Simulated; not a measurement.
The cost of calculations on TiO

The system is a crystal of composition TiO. A relaxation of cell and atoms at the B3LYP level (2 atoms, 5×5×4 k mesh) finished in 47 s, on 2 threads of an Arm Neoverse V2.

Starting cell: 2 atoms, space group P4/mmm, edges of 3.009, 3.009 and 3.680 Å, angles of 90°, 16.67 Å³ per atom. Relaxations of cell and atoms, computed with an electronic-structure code. Settings: no spin polarisation.

Method  Basis        k mesh  Relaxed volume (Å³/atom)  Gap (eV)  Wall time  Hardware                                              Notes
BLYP    PAW, 420 eV  9×9×7   17.51                     none      8.3 s      2 threads, Arm Neoverse V2
PBE     PAW, 420 eV  9×9×7   16.73                     none      3.4 s      2 threads, Arm Neoverse V2
r²SCAN  PAW, 500 eV  9×9×7   16.32                     none      8.6 s      2 threads, Arm Neoverse V2
B3LYP   PAW, 420 eV  5×5×4   16.98                     none      47 s       2 threads, Arm Neoverse V2                            also fields on a grid
HSE06   PAW, 420 eV  5×5×4   16.33                     none      75 s       2 threads, Intel Xeon Platinum 8259CL (Cascade Lake)  also fields on a grid

No ratio to PBE is drawn for r²SCAN, B3LYP or HSE06, since the runs differ in hardware or settings.

The B3LYP run was launched with:
    dft run input.yaml --threads 2 --pin off --max-ram 5632MiB --backend cpu --events-out ev --progress --plain --runs-dir out

Each time is the wall time of a single run on a shared host, where other jobs can slow it. The program was a development build of December 2026, and later builds may differ in speed. The results hold for the settings shown, and need not be converged.
